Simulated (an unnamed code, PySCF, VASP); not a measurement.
# CO: results and run times by method

The system is CO in a periodic box.

Starting cell: 2 atoms, edges of 12.000, 12.500 and 14.000 Å, angles of 90°. Relaxations of the atoms, computed with the unnamed code. Settings: a 1×1×1 k mesh; no spin polarisation. Hardware for each run: 8 threads of an Arm Neoverse V2.

| Method | Basis | Gap (eV) | Wall time |
| --- | --- | --- | --- |
| LDA | PAW, 420 eV | 6.88 | 1.7 s |
| PBE | PAW, 420 eV | 6.97 | 2.3 s |
| r²SCAN | PAW, 500 eV | 7.81 | 29 s |
| HSE06 | PAW, 420 eV | 9.20 | 11 s |

No ratio to PBE is drawn for r²SCAN or HSE06, because of different settings or possibly different numbers of steps. The gap is 2.23 eV wider with HSE06 than with PBE.

Another structure of this composition: 2 atoms, edges of 10.000 Å, angles of 90°. Single points, run with PySCF 2.14.0. Settings: Gaussian basis cc-pvdz (all-electron); a 1×1×1 k mesh; no spin polarisation; integrals read from an earlier run. Hardware for each run: 2 threads of an Intel Xeon at 2.7 GHz.

| Method | Gap (eV) | Correlation energy (eV/atom) | Notes |
| --- | --- | --- | --- |
| RPA@PBE | – | −5.826 | 2 frozen bands |
| G₀W₀@PBE0 | 16.77 | – | 2 frozen bands |

The 16.77 eV of G₀W₀@PBE0 is a quasiparticle gap; its starting point has 10.20 eV.

Another structure of this composition: 2 atoms, edges of 11.466, 11.966 and 12.466 Å, angles of 90°. Single points, run with the unnamed code. Settings: a 1×1×1 k mesh; no spin polarisation. Each one ran with one NVIDIA H100 GPU and 2 threads of an AMD EPYC 7R13 (Zen 3).

| Method | Basis | Gap (eV) | Largest force (eV/Å) | Wall time | Notes |
| --- | --- | --- | --- | --- | --- |
| PBE | PAW, 420 eV | 6.97 | 0.001 | 2.9 s | also forces |
| r²SCAN | PAW, 500 eV | 7.73 | 1.066 | 3.9 s | also forces |
| HSE06-D3(BJ) | PAW, 420 eV | 9.11 | – | 3.5 s |  |

No ratio to PBE is drawn for r²SCAN or HSE06-D3(BJ), since the runs differ in settings. From PBE to HSE06-D3(BJ) the gap goes from 6.97 to 9.11 eV.

Cell: 2 atoms, edges of 12.000, 12.500 and 14.000 Å, angles of 90°. Its atoms' positions may differ from those above. Single points with forces and stress, computed with VASP 6.6.1. Settings: plane waves to 520 eV with PAW (C, O); a 1×1×1 k mesh; no spin polarisation.

| Method | Gap (eV) | Largest force (eV/Å) | Hardware | Notes |
| --- | --- | --- | --- | --- |
| PBE-D3(BJ) | 6.97 | 0.939 | 1 MPI rank, Intel Xeon Platinum 8481C (Sapphire Rapids) |  |
| r²SCAN | 7.76 | 0.060 | 1 MPI rank, Intel Xeon 6975P-C (Granite Rapids) | also fields on a grid |
| HSE06 | 9.10 | 0.470 | 1 MPI rank, Intel Xeon Platinum 8481C (Sapphire Rapids) |  |

The gap is 2.13 eV wider with HSE06 than with PBE-D3(BJ).

The G₀W₀@PBE0 run was launched with `OMP_NUM_THREADS=2 python -u run.py > log`.

Each time is the wall time of a single run on a host shared with other jobs, which makes it rough. Other jobs may have used the GPU too. The unnamed code was a development build of December 2026, and later builds may differ in speed. Gaps lie between the cell's highest filled and lowest empty level on the k mesh. The results hold for the settings shown, and need not be converged.
